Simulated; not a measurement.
Timings for C6H10: PBE, CCSD(T) and more

C6H10 has 16 atoms, and is taken here with a charge of +1 and with spin multiplicity 2. A run at the CCSD(T)/def2-TZVPP level (326 basis functions) finished in 30 s, on one NVIDIA H100 GPU and 2 threads of an AMD EPYC 7R13 (Zen 3). Every run below took under a minute.

Neighbour distances: C–C 1.33 to 1.54 Å, C–H 1.08 to 1.10 Å. Single points, run with an electronic-structure code. Settings: unrestricted. Hardware for each run: one NVIDIA H100 GPU and 2 threads of an AMD EPYC 7R13 (Zen 3).

Method     Basis                       Energy (hartree)  Correlation energy (hartree)  Wall time  Notes
PBE-D4     def2-TZVPP (326 functions)  −234.08511        –                             3.9 s
r²SCAN-D4  def2-TZVPP (326 functions)  −234.25838        –                             4.4 s
B3LYP-D4   def2-TZVPP (326 functions)  −234.42520        –                             4.2 s
PBE0-D4    def2-TZVPP (326 functions)  −234.11997        –                             3.2 s
ωB97M-V    def2-TZVPP (326 functions)  −234.27203        –                             9.5 s
B2PLYP     def2-TZVPP (326 functions)  −234.16931        –                             6.0 s      6 frozen orbitals
MP2        def2-QZVPP (642 functions)  −233.83019        −1.00748                      5.5 s      6 frozen orbitals
CCSD(T)    def2-TZVPP (326 functions)  −233.86524        −1.05309                      30 s       6 frozen orbitals

No ratio to PBE-D4/def2-TZVPP is drawn for the higher levels, because of different settings or searches for a lower state.

The CCSD(T)/def2-TZVPP run was launched with:
    dft run in.yaml --threads 2 --pin off --events-out ev --progress --plain --max-ram 22528MiB --backend cuda --devices 0, --max-vram 18GiB

Times are wall-clock times, each measured once on a host shared with other jobs, which makes it rough. Other jobs may have used the GPU too. The program was a development build of December 2026, and later builds may differ in speed. Unless noted, its times include a search for a lower state from other starts. The results hold for the settings shown, and need not be converged.
